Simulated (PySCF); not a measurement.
# C4H6O3S: results and run times by method

C4H6O3S (SMILES C=C(C(=O)O)S(C)=O) has 14 atoms, and is taken here as neutral and with spin multiplicity 1. An NMR calculation at the PBE0/pcSseg-1 level (173 basis functions) needed 16 s in PySCF, on 1 thread of an Intel Xeon 6975P-C (Granite Rapids). Every run below took under a minute.

Neighbour distances include: S–O 1.46 Å, C–S 1.84 to 1.85 Å, C–O 1.20 to 1.34 Å, C–C 1.32 to 1.47 Å. NMR calculations with field gradients, run with PySCF 2.14.0 (with in-house routines). Settings: density fitting. Hardware for each run: 1 thread of an Intel Xeon 6975P-C (Granite Rapids).

| Method | Basis | Mean C shielding (ppm) | Mean H shielding (ppm) | HOMO–LUMO gap (eV) | Wall time | Notes |
| --- | --- | --- | --- | --- | --- | --- |
| KT2 | Sadlej pVTZ (254 functions) | 76.9 | 26.96 | 3.14 | 40 s | continuum solvent, tetrahydrofuran; also a triplet excitation |
| PBE0 | pcSseg-1 (173 functions) | 57.2 | 27.00 | 5.03 | 16 s |  |

No cost ratio is given, since the runs differ in settings.

Times are wall-clock times, each measured once on a host shared with other jobs, which makes it rough. The results hold for the settings shown, and need not be converged.
